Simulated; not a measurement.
# Timings for SiNH3SICl: BLYP, CCSD(T) and more

SiNH3SICl (SMILES N[Si](S)(Cl)I) has 8 atoms, and is taken here as neutral and with spin multiplicity 1. A run at the CCSD(T)/def2-TZVPP level (249 basis functions) needed 4.3 min, on 4 threads of an Arm Neoverse V2. Every run below took under five minutes.

Neighbour distances include: Si–I 2.46 Å, Si–Cl 2.05 Å, Si–S 2.11 Å, Si–N 1.69 Å. Single points, computed with an electronic-structure code. Settings: core potential. Each run used 4 threads of an Arm Neoverse V2.

| Method | Basis | Energy (hartree) | Correlation energy (hartree) | HOMO–LUMO gap (eV) | Dipole (D) | Wall time | Notes |
| --- | --- | --- | --- | --- | --- | --- | --- |
| BLYP-D4 | def2-TZVPP (249 functions) | −1502.31652 | – | 4.55 | – | 2.5 s |  |
| revPBE-D4 | def2-TZVPP (249 functions) | −1502.21082 | – | 4.66 | – | 2.5 s |  |
| B97M-V | def2-TZVPP (249 functions) | −1502.06451 | – | 5.25 | – | 11 s |  |
| r²SCAN-D4 | def2-TZVPP (249 functions) | −1502.39131 | – | 5.17 | 1.72 | 6.5 s | also forces |
| CAM-B3LYP-D4 | def2-TZVPP (249 functions) | −1502.39902 | – | 8.96 | – | 5.5 s |  |
| HSE06-D4 | def2-TZVPP (249 functions) | −1501.90674 | – | 5.89 | – | 5.0 s |  |
| PBE0-D4 | def2-TZVPP (249 functions) | −1501.93297 | – | 6.65 | – | 4.6 s |  |
| PBE-QIDH | def2-TZVPP (249 functions) | −1501.51282 | – | – | – | 7.5 s | 20 frozen orbitals |
| MP2 | def2-QZVPP (439 functions) | −1500.51585 | −1.42671 | – | – | 21 s | 20 frozen orbitals |
| RPA@PBE | def2-TZVPP (249 functions) | −1500.74104 | −1.75030 | – | – | 7.0 s | 20 frozen orbitals |
| CCSD(T) | def2-TZVPP (249 functions) | −1500.29918 | −1.24700 | – | – | 4.3 min | 20 frozen orbitals |

With matching settings and hardware, PBE-QIDH/def2-TZVPP took about 3.0 times as long as BLYP-D4/def2-TZVPP, RPA@PBE/def2-TZVPP about 2.8 times and CCSD(T)/def2-TZVPP about 100 times. No ratio to BLYP-D4/def2-TZVPP is drawn for r²SCAN-D4/def2-TZVPP or MP2/def2-QZVPP, since the runs differ in settings.

The CCSD(T)/def2-TZVPP run was launched with `dft run in.yaml --threads 4 --pin off --events-out ev --progress --plain --max-ram 10444MiB`.

Times are wall-clock times, each measured once on a host shared with other jobs, which makes it rough. The program was a development build of December 2026, and later builds may differ in speed. Unless noted, its times include a search for a lower state from other starts. The results hold for the settings shown, and need not be converged.
